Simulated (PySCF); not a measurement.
Timings for CHLuN: BLYP and TPSS

CHLuN has 4 atoms, and is taken here with a charge of +3 and with spin multiplicity 1. A run at the TPSS level (114 basis functions) finished in 14 s in PySCF, on 2 threads of an Arm Neoverse V1, building on an earlier run. Every run below took under a minute.

Neighbour distances: Lu–N 2.11 Å, Lu–C 3.27 Å, C–N 1.17 Å, C–H 1.12 Å. Single points with forces, computed with PySCF 2.14.0. Settings: Lu def2-SVP with ECP28, N def2-SVP, C def2-SVP, H def2-SVP (114 functions); density fitting; started from an earlier run. Each run used 2 threads of an Arm Neoverse V1.

Method  Energy (hartree)  HOMO–LUMO gap (eV)  Wall time
BLYP    −1328.29848       4.84                8.6 s
TPSS    −1328.22521       5.42                14 s

No cost ratio is given, because of a start from an earlier run.

The TPSS run was launched with:
    OMP_NUM_THREADS=2 python run.py

Times are wall-clock times, each measured once on a shared host, where other jobs can slow it. The results hold for the settings shown, and need not be converged.
